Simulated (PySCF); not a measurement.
# The cost of calculations on C6H10FPS

C6H10FPS (SMILES CC1=C(F)CP(C)(=S)C1) has 19 atoms, and is taken here as neutral and with spin multiplicity 1. An NMR calculation at the PBE0/pcSseg-1 level (217 basis functions) finished in 44 s in PySCF, on 1 thread of an Arm Neoverse V2. Every run below took under a minute.

Neighbour distances include: P–S 1.94 Å, C–P 1.82 to 1.85 Å, C–F 1.33 Å, C–C 1.34 to 1.50 Å. NMR calculations, computed with PySCF 2.14.0 (with in-house routines). Settings: pcSseg-1 (217 functions); density fitting. Hardware for each run: 1 thread of an Arm Neoverse V2.

| Method | Mean C shielding (ppm) | Mean H shielding (ppm) | HOMO–LUMO gap (eV) | Wall time | Notes |
| --- | --- | --- | --- | --- | --- |
| PBE | 112.8 | 29.23 | 4.46 | 53 s |  |
| PBE0 | 118.1 | 29.19 | 7.03 | 44 s | continuum solvent, chloroform |

No cost ratio is given, since the runs differ in settings.

Each time is the wall time of a single run on a shared host, where other jobs can slow it. The results hold for the settings shown, and need not be converged.
